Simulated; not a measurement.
# Timings for Ga2SbN3: PBE and r²SCAN

The system is a crystal of composition Ga2SbN3. A run at the r²SCAN level (12 atoms, 6×6×6 k mesh) finished in 79 s, on 1 thread of an Intel Xeon Platinum 8375C (Ice Lake).

Cell: 12 atoms, space group Cmc2_1, edges of 5.941, 5.941 and 5.551 Å, angles of 90°, 90° and 58.2°, 13.87 Å³ per atom. Single points, computed with an electronic-structure code. Settings: a 6×6×6 k mesh; no spin polarisation. Hardware for each run: 1 thread of an Intel Xeon Platinum 8375C (Ice Lake).
- PBE (plane waves to 420 eV with PAW; started from an earlier run; also analysis of states): 69 s; gap 1.54 eV
- r²SCAN (plane waves to 500 eV with PAW; also forces and stress): 79 s; gap 1.80 eV, pressure −4.8 GPa, largest force 0.242 eV/Å

No ratio is drawn from the two times, since the runs differ in settings.

The r²SCAN run was launched with `dft run input.yaml --threads 1 --pin off --max-ram 2560MiB --backend cpu --events-out ev --progress --plain --runs-dir out`.

Times are wall-clock times, each measured once on a shared host, where other jobs can slow it. The times of the program are those of a development build of December 2026. Gaps are read on the k mesh, which can miss the band edges. The results hold for the settings shown, and need not be converged.
